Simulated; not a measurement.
# Timings for K2Sn2Cl6: PBE, PBE0 and more

K2Sn2Cl6 has 10 atoms, and is taken here as neutral and with spin multiplicity 1. A run at the PBE0-D4/def2-TZVP level (388 basis functions) needed 57 s, on 6 threads of an Intel Xeon at 2.5 GHz, building on an earlier run.

Neighbour distances: K–Sn 3.91 to 4.14 Å, Sn–Cl 2.53 to 2.98 Å, K–Cl 2.95 to 3.16 Å. Single points, computed with an electronic-structure code. Settings: def2-TZVP (388 functions); no search from other starts; core potential; started from an earlier run. Each one ran with 6 threads of an Intel Xeon at 2.5 GHz.
- PBE-D4 (also forces): 20 s; energy −4388.73759 hartree, HOMO–LUMO gap 3.51 eV, dipole 5.54 D
- r²SCAN-D4: 41 s; energy −4390.20271 hartree, HOMO–LUMO gap 3.89 eV
- PBE0-D4: 57 s; energy −4389.05987 hartree, HOMO–LUMO gap 5.18 eV

No ratio to PBE-D4 is drawn for r²SCAN-D4 or PBE0-D4, since the runs differ in settings.

The PBE0-D4 run was launched with `dft run in.yaml --threads 6 --pin off --events-out ev --progress --plain --max-ram 7833MiB`.

Each time is the wall time of a single run on a shared host, where other jobs can slow it. The times of the program are those of a development build of December 2026. Results belong to these settings; their convergence is not shown here.
